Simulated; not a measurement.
# The cost of calculations on C4H3P

C4H3P (SMILES P#CC1=CC1) has 8 atoms, and is taken here as neutral and with spin multiplicity 1. A run at the r²SCAN-D4/def2-SVP level (89 basis functions) needed 3.9 s, on 1 thread of an Intel Xeon at 2.5 GHz (Skylake/Cascade Lake). Every run below took under ten seconds.

Neighbour distances: C–P 1.57 Å, C–C 1.32 to 1.52 Å, C–H 1.06 to 1.09 Å. Single points, computed with an electronic-structure code. Each run used 1 thread of an Intel Xeon at 2.5 GHz (Skylake/Cascade Lake).

| Method | Basis | Energy (hartree) | Wall time | Notes |
| --- | --- | --- | --- | --- |
| r²SCAN-D4 | def2-SVP (89 functions) | −495.10664 | 3.9 s | no search from other starts |
| HF | STO-3G (32 functions) | −488.07517 | 0.57 s |  |

No ratio is drawn from the two times, since the runs differ in settings.

The r²SCAN-D4/def2-SVP run was launched with `dft run input.yaml --threads 1 --pin off --max-ram 2610MiB --events-out events.jsonl --progress --plain --runs-dir runs`.

Times are wall-clock times, each measured once on a shared host, where other jobs can slow it. The program was a development build of December 2026, and later builds may differ in speed. Unless noted, its times include a search for a lower state from other starts. The results hold for the settings shown, and need not be converged.
